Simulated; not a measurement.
# What PBE and r²SCAN cost for Hg3In

The system is a crystal of composition Hg3In. A run at the r²SCAN level (4 atoms, 6×6×2 k mesh) needed 22 s, on 1 thread of an Arm Neoverse V2. Every run below took under ten minutes.

Cell: 4 atoms, space group C222, edges of 3.266, 3.266 and 11.379 Å, angles of 90°, 90° and 109.5°, 28.61 Å³ per atom. Single points with forces and stress, computed with an electronic-structure code. Settings: no spin polarisation.
- PBE (plane waves to 420 eV with PAW; 14×14×4 mesh; also analysis of states): 6.6 min on 1 thread of an Intel Xeon Platinum 8375C (Ice Lake); no gap, pressure −0.4 GPa, largest force 0.025 eV/Å
- PBEsol (plane waves to 420 eV with PAW; 6×6×2 mesh): 2.6 s on 4 threads of an Arm Neoverse V1; no gap, pressure −3.3 GPa, largest force 0.045 eV/Å
- r²SCAN (plane waves to 500 eV with PAW; 6×6×2 mesh): 22 s on 1 thread of an Arm Neoverse V2; no gap, pressure −1.4 GPa, largest force 0.040 eV/Å

No ratio to PBE is drawn for r²SCAN, since the runs differ in hardware and settings.

The r²SCAN run was launched with `dft run input.yaml --threads 1 --pin off --max-ram 3072MiB --backend cpu --events-out ev --progress --plain --runs-dir out`.

Times are wall-clock times, each measured once on a host shared with other jobs, which makes it rough. The program was a development build of December 2026, and later builds may differ in speed. The results hold for the settings shown, and need not be converged.
